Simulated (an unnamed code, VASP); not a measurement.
# Zn8Se5S3: results and run times by method

The system is a periodic cell of composition Zn8Se5S3. A run at the r²SCAN level (64 atoms, 1×1×1 shifted k mesh) needed 7.3 s in the unnamed code, on one NVIDIA GB300 GPU and 8 threads of an Arm Neoverse V2.

Cell: 64 atoms, space group P2, edges of 11.057 Å, angles of 90°, 21.12 Å³ per atom. Single point with forces, populations and analysis of states, run with the unnamed code. Settings: plane waves to 500 eV with PAW; a 1×1×1 shifted k mesh; no spin polarisation; symmetry off. r²SCAN took 7.3 s on one NVIDIA GB300 GPU and 8 threads of an Arm Neoverse V2. Result: gap 3.19 eV, largest force 0.036 eV/Å.

The cell is the same as above. Single point with forces and stress, run with VASP 6.6.1. Settings: plane waves to 500 eV with PAW (S, Se, Zn); a 1×1×1 shifted k mesh; no spin polarisation; symmetry off. PBEsol result: gap 2.57 eV, pressure 0.2 GPa, largest force 0.043 eV/Å.

The r²SCAN run was launched with `dft run in.yaml --threads 8 --pin off --max-ram 118750MiB --runs-dir r --events-out ev --progress --plain --backend cuda --devices 0,`.

Times are wall-clock times, each measured once on a host shared with other jobs, which makes it rough. Other jobs may have used the GPU too. The unnamed code was a development build of December 2026, and later builds may differ in speed. Gaps are read on the k mesh, which can miss the band edges. Results belong to these settings; their convergence is not shown here.
